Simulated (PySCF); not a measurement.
# How long does PBE0 take for C2H2F3O2?

C2H2F3O2 (SMILES [O-]C(O)(F)C(F)F) has 9 atoms, and is taken here with a charge of −1 and with spin multiplicity 1. An NMR calculation at the PBE0/pcSseg-1 level (129 basis functions) took 7.5 s in PySCF, on 1 thread of an Arm Neoverse V1. Every run below took under a minute.

Neighbour distances include: C–F 1.36 to 1.47 Å, C–O 1.26 to 1.43 Å, C–C 1.55 Å, O–H 0.96 Å. NMR calculation, computed with PySCF 2.14.0 (with in-house routines). Settings: pcSseg-1 (129 functions); density fitting. PBE0 took 7.5 s on 1 thread of an Arm Neoverse V1. Result: mean C shielding 62.4 ppm, mean H shielding 28.57 ppm, HOMO–LUMO gap 7.76 eV.

The geometry is the same as above. Single point, run with PySCF 2.14.0 (with in-house routines). Settings: ma-def2-TZVP (257 functions); density fitting. ωB97X-D3(BJ) took 13 s on 1 thread of an Arm Neoverse V1. Result: energy −527.76114 hartree, HOMO–LUMO gap 8.98 eV.

Each time is the wall time of a single run on a shared host, where other jobs can slow it. The results hold for the settings shown, and need not be converged.
